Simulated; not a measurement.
# NaSiHO: results and run times by method

NaSiHO (SMILES [O]1[Na-][SiH+]1) has 4 atoms, and is taken here as neutral and with spin multiplicity 3, which need not be its ground state. A run at the CCSD(T)/def2-TZVPP level (119 basis functions) needed 73 s, on 1 thread of an Arm Neoverse V1.

Neighbour distances: Na–Si 2.89 Å, Si–O 1.54 Å, Na–O 2.04 Å, Si–H 1.47 Å. Single points, computed with an electronic-structure code. Settings: unrestricted. Each run used 1 thread of an Arm Neoverse V1.
- r²SCAN-D4 (def2-SVP, 52 functions; no search from other starts): 3.3 s; energy −527.27182 hartree
- HF (STO-3G, 24 functions): 0.30 s; energy −519.73544 hartree

No cost ratio is given, since the runs differ in settings.

Another geometry was used too. Neighbour distances: Na–Si 2.88 Å, Si–O 1.59 Å, Na–O 2.13 Å, Si–H 1.51 Å. Single point, run with an electronic-structure code. Settings: def2-TZVPP (119 functions); unrestricted. CCSD(T) (7 frozen orbitals) took 73 s on 1 thread of an Arm Neoverse V1. Result: energy −526.79519 hartree, correlation energy −0.53533 hartree.

Another geometry was used too. Neighbour distances: Na–Si 2.80 Å, Si–O 1.59 Å, Na–O 2.09 Å, Si–H 1.55 Å. Single point, run with an electronic-structure code. Settings: def2-TZVPD (127 functions); unrestricted. PBE0 took 12 s on 1 thread of an Arm Neoverse V1. Result: energy −527.30946 hartree.

The CCSD(T)/def2-TZVPP run was launched with `dft run input.yaml --threads 1 --pin off --max-ram 2610MiB --events-out events.jsonl --progress --plain --runs-dir runs`.

Times are wall-clock times, each measured once on a shared host, where other jobs can slow it. The program was a development build of December 2026, and later builds may differ in speed. Unless noted, its times include a search for a lower state from other starts. Results belong to these settings; their convergence is not shown here.
